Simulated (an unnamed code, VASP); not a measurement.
# How long does r²SCAN take for Ga2P3H3O9?

The system is a periodic cell of composition Ga2P3H3O9. A run at the r²SCAN level (34 atoms, 3×3×3 k mesh) needed 70 s in the unnamed code, on 1 thread of an Intel Xeon Platinum 8259CL (Cascade Lake).

Cell: 34 atoms, space group P6_3/m, edges of 7.914, 7.914 and 7.241 Å, angles of 90°, 90° and 120°, 11.55 Å³ per atom. Single points with forces, stress, populations and field gradients, computed with the unnamed code. Settings: a 3×3×3 k mesh; no spin polarisation. Each run used 1 thread of an Intel Xeon Platinum 8259CL (Cascade Lake).
- PBE (plane waves to 550 eV with PAW): 50 s; gap 5.33 eV, pressure 2.5 GPa, largest force 0.008 eV/Å
- r²SCAN (plane waves to 500 eV with PAW): 70 s; gap 6.06 eV, pressure −3.5 GPa, largest force 0.448 eV/Å

No cost ratio is given, since the runs differ in settings.

Another cell: 34 atoms, space group P6_3/m, edges of 8.065, 8.065 and 7.361 Å, angles of 90°, 90° and 120°, 12.20 Å³ per atom. Single point with forces, stress and field gradients, run with VASP 6.6.1. Settings: plane waves to 580 eV with PAW (Ga_d, H, O, P); a 4×4×4 k mesh; no spin polarisation. r²SCAN result: gap 5.90 eV, pressure −5.6 GPa, largest force 0.491 eV/Å.

The r²SCAN (unnamed code) run was launched with `dft run input.yaml --threads 1 --pin off --max-ram 3072MiB --backend cpu --events-out ev --progress --plain --runs-dir out`.

Times are wall-clock times, each measured once on a shared host, where other jobs can slow it. The times of the unnamed code are those of a development build of December 2026. Gaps are read on the k mesh, which can miss the band edges. Results belong to these settings; their convergence is not shown here.
